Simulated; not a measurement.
CH5NSSi at 11 levels of theory: results, times and hardware

CH5NSSi (SMILES N[SiH2]C=S) has 9 atoms, and is taken here as neutral and with spin multiplicity 1. A run at the CCSD(T)/def2-TZVPP level (216 basis functions) took 84 s, on 2 threads of an Arm Neoverse V1. Every run below took under five minutes.

Neighbour distances include: C–S 1.61 Å, Si–N 1.70 Å, Si–C 1.88 Å, Si–H 1.49 Å. Single points, computed with an electronic-structure code. Each one ran with 2 threads of an Arm Neoverse V1.

Method      Basis                       Energy (hartree)  Correlation energy (hartree)  HOMO–LUMO gap (eV)  Dipole (D)  Wall time  Notes
BLYP-D4     def2-TZVPP (216 functions)  −783.58531        –                             1.70                –           2.7 s
revPBE-D4   def2-TZVPP (216 functions)  −783.46913        –                             1.70                –           2.7 s
B97M-V      def2-TZVPP (216 functions)  −783.42517        –                             2.10                –           11 s
r²SCAN-D4   def2-TZVPP (216 functions)  −783.50117        –                             1.96                1.39        6.0 s      also forces
HSE06-D4    def2-TZVPP (216 functions)  −783.21935        –                             3.02                –           4.2 s
PBE0-D4     def2-TZVPP (216 functions)  −783.23891        –                             3.80                –           3.9 s
r²SCANh-D4  def2-TZVPP (216 functions)  −783.49237        –                             2.76                –           7.0 s
PBE-QIDH    def2-TZVPP (216 functions)  −783.04852        –                             –                   –           8.5 s      12 frozen orbitals
MP2         def2-QZVPP (404 functions)  −782.49739        −0.71751                      –                   –           27 s       12 frozen orbitals
RPA@PBE     def2-TZVPP (216 functions)  −782.83228        −1.12915                      –                   –           7.0 s      12 frozen orbitals
CCSD(T)     def2-TZVPP (216 functions)  −782.49848        −0.74368                      –                   –           84 s       12 frozen orbitals

At the same numerical settings on the same kind of machine, PBE-QIDH/def2-TZVPP took about 3.1 times as long as BLYP-D4/def2-TZVPP, RPA@PBE/def2-TZVPP about 2.6 times and CCSD(T)/def2-TZVPP about 31 times. No ratio to BLYP-D4/def2-TZVPP is drawn for r²SCAN-D4/def2-TZVPP or MP2/def2-QZVPP, since the runs differ in settings.

The CCSD(T)/def2-TZVPP run was launched with:
    dft run in.yaml --threads 2 --pin off --events-out ev --progress --plain --max-ram 4352MiB

Times are wall-clock times, each measured once on a host shared with other jobs, which makes it rough. The program was a development build of December 2026, and later builds may differ in speed. Unless noted, its times include a search for a lower state from other starts. The results hold for the settings shown, and need not be converged.
